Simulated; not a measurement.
What PBE and RPA@PBE cost for Ta4

Ta4 has 4 atoms, and is taken here with a charge of +1 and with spin multiplicity 2. A run at the RPA@PBE/def2-TZVP level (160 basis functions) needed 12 s, on 4 threads of an Arm Neoverse V2, building on an earlier run. Every run below took under a minute.

Neighbour distances: Ta–Ta 2.54 to 2.66 Å. Single points, run with an electronic-structure code. Settings: def2-TZVP (160 functions); unrestricted; no search from other starts; core potential. Hardware for each run: 4 threads of an Arm Neoverse V2.

Method      Energy (hartree)  Correlation energy (hartree)  Wall time  Notes
BLYP-D4     −227.65059        –                             16 s       started from an earlier run
PBE-D4      −227.85244        –                             16 s       started from an earlier run
r²SCAN-D4   −227.77397        –                             42 s       started from an earlier run
HF          −225.04557        –                             14 s       started from an earlier run
HSE06-D4    −227.61149        –                             20 s       started from an earlier run
PBE0        −227.60356        –                             21 s
r²SCANh-D4  −227.67367        –                             49 s       started from an earlier run
MP2         −226.35519        −1.30962                      10 s       no frozen orbitals; started from an earlier run
RPA@PBE     −226.90048        −2.02982                      12 s       no frozen orbitals; started from an earlier run

No ratio to PBE-D4 is drawn for the higher levels, because of different settings or a start from an earlier run. ⟨S²⟩ of the unrestricted determinant reaches 5.10, against 0.75 for a pure spin state.

The RPA@PBE run was launched with:
    dft run in.yaml --threads 4 --pin off --events-out ev --progress --plain --max-ram 3916MiB

Each time is the wall time of a single run on a host shared with other jobs, which makes it rough. The times of the program are those of a development build of December 2026. Results belong to these settings; their convergence is not shown here.
